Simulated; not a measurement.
Si2SbPH6 at 2 levels of theory: results, times and hardware

Si2SbPH6 (SMILES [SiH2]=[Sb][PH][SiH3]) has 10 atoms, and is taken here as neutral and with spin multiplicity 1. A run at the r²SCAN-D4/def2-SVP level (110 basis functions) needed 1.2 s, on 2 threads of an Intel Xeon 6975P-C (Granite Rapids).

Neighbour distances include: Sb–P 2.51 Å, Si–Sb 2.41 Å, Si–P 2.22 Å, P–H 1.37 Å. Single points, run with an electronic-structure code. Each one ran with 2 threads of an Intel Xeon 6975P-C (Granite Rapids).

Method     Basis                     Energy (hartree)  HOMO–LUMO gap (eV)  Wall time  Notes
r²SCAN-D4  def2-SVP (110 functions)  −1163.90252       2.32                1.2 s      no search from other starts; core potential
HF         STO-3G (60 functions)     −7162.95510       –                   0.38 s

No ratio is drawn from the two times, since the runs differ in settings.

The r²SCAN-D4/def2-SVP run was launched with:
    dft run input.yaml --threads 2 --pin off --max-ram 4350MiB --events-out events.jsonl --progress --plain --runs-dir runs

Each time is the wall time of a single run on a shared host, where other jobs can slow it. The times of the program are those of a development build of December 2026. Unless noted, its times include a search for a lower state from other starts. The results hold for the settings shown, and need not be converged.
